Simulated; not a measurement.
# Mg2TiTe4 at 2 levels of theory: results, times and hardware

The system is a crystal of composition Mg2TiTe4. A relaxation of cell and atoms at the r²SCAN+rVV10 level (7 atoms, 8×8×8 k mesh) finished in 3.9 min, on 4 threads of an Arm Neoverse V1. Every run below took under five minutes.

Starting cell: 7 atoms, space group R-3m, edges of 14.582 Å, angles of 15.3°, 26.80 Å³ per atom. Relaxation of cell and atoms, computed with an electronic-structure code. Further output: fields on a grid. Settings: plane waves to 500 eV with PAW; an 8×8×8 k mesh; no spin polarisation. r²SCAN+rVV10 took 3.9 min on 4 threads of an Arm Neoverse V1. Result: relaxed volume 28.29 Å³/atom, no gap.

Starting cell: 7 atoms, space group P1, edges of 14.729, 14.764 and 14.770 Å, angles of 15°, 15.2° and 15.1°, 27.15 Å³ per atom. Relaxation of cell and atoms, run with an electronic-structure code. Settings: plane waves to 420 eV with PAW; a 6×6×6 k mesh; no spin polarisation. PBEsol took 4.7 min on 4 threads of an Arm Neoverse V1. Result: relaxed volume 26.73 Å³/atom, no gap.

The r²SCAN+rVV10 run was launched with `dft run input.yaml --threads 4 --pin off --max-ram 4608MiB --backend cpu --events-out ev --progress --plain --runs-dir out`.

Times are wall-clock times, each measured once on a shared host, where other jobs can slow it. The program was a development build of December 2026, and later builds may differ in speed. The results hold for the settings shown, and need not be converged.
